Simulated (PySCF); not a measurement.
# C5H8BFO2: results and run times by method

C5H8BFO2 (SMILES FC1CC1B1OCCO1) has 17 atoms, and is taken here as neutral and with spin multiplicity 1. An NMR calculation at the PBE0/pcSseg-1 level (193 basis functions) finished in 28 s in PySCF, on 1 thread of an Arm Neoverse V2. Every run below took under a minute.

Neighbour distances include: C–F 1.36 Å, C–O 1.42 Å, B–O 1.37 Å, C–C 1.47 to 1.54 Å. NMR calculations, run with PySCF 2.14.0 (with in-house routines). Settings: pcSseg-1 (193 functions); density fitting. Each one ran with 1 thread of an Arm Neoverse V2.
- PBE0 (continuum solvent, methanol): 28 s; mean C shielding 139.1 ppm, mean H shielding 28.16 ppm, HOMO–LUMO gap 8.87 eV
- mPW1PW91: 26 s; mean C shielding 138.3 ppm, mean H shielding 28.42 ppm, HOMO–LUMO gap 8.98 eV

No ratio is drawn from the two times, since the runs differ in settings.

Each time is the wall time of a single run on a host shared with other jobs, which makes it rough. The results hold for the settings shown, and need not be converged.
